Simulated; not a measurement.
# What PBE and r²SCAN cost for PdSn

The system is a crystal of composition PdSn. A relaxation of cell and atoms at the r²SCAN level (2 atoms, 6×6×6 k mesh) finished in 36 s, on 1 thread of an Arm Neoverse V1. Every run below took under a minute.

Starting cell: 2 atoms, space group R-3m, edges of 5.269 Å, angles of 34.3°, 20.75 Å³ per atom. Relaxations of cell and atoms, computed with an electronic-structure code. Settings: a 6×6×6 k mesh; no spin polarisation.

| Method | Basis | Relaxed volume (Å³/atom) | Gap (eV) | Wall time | Hardware |
| --- | --- | --- | --- | --- | --- |
| PBE | PAW, 420 eV | 19.43 | none | 5.0 s | 1 thread, Intel Xeon 6975P-C (Granite Rapids) |
| r²SCAN | PAW, 500 eV | 18.86 | none | 36 s | 1 thread, Arm Neoverse V1 |

No cost ratio is given, since the runs differ in hardware and settings.

The r²SCAN run was launched with `dft run input.yaml --threads 1 --pin off --max-ram 3072MiB --backend cpu --events-out ev --progress --plain --runs-dir out`.

Each time is the wall time of a single run on a host shared with other jobs, which makes it rough. The times of the program are those of a development build of December 2026. The results hold for the settings shown, and need not be converged.
